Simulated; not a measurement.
# The cost of calculations on Li3Si2N3

The system is a crystal of composition Li3Si2N3. A run at the r²SCAN level (16 atoms, 6×6×4 k mesh) needed 35 s, on 1 thread of an Intel Xeon Platinum 8488C (Sapphire Rapids).

Cell: 16 atoms, space group Cmc2_1, edges of 5.044, 5.044 and 8.317 Å, angles of 90°, 90° and 62.8°, 11.76 Å³ per atom. Single points with forces and stress, computed with an electronic-structure code. Settings: a 6×6×4 k mesh; no spin polarisation. Each one ran with 1 thread of an Intel Xeon Platinum 8488C (Sapphire Rapids).
- PBE (plane waves to 420 eV with PAW; also bands on a path, DOS, populations and fields on a grid): 3.0 min; gap 1.32 eV, pressure 0.0 GPa, largest force 0.003 eV/Å
- r²SCAN (plane waves to 500 eV with PAW): 35 s; gap 1.56 eV, pressure −2.8 GPa, largest force 0.382 eV/Å

No cost ratio is given, since the runs differ in settings.

The r²SCAN run was launched with `dft run input.yaml --threads 1 --pin off --max-ram 2560MiB --backend cpu --events-out ev --progress --plain --runs-dir out`.

Times are wall-clock times, each measured once on a shared host, where other jobs can slow it. The times of the program are those of a development build of December 2026. Gaps are read on the k mesh, which can miss the band edges. Results belong to these settings; their convergence is not shown here.
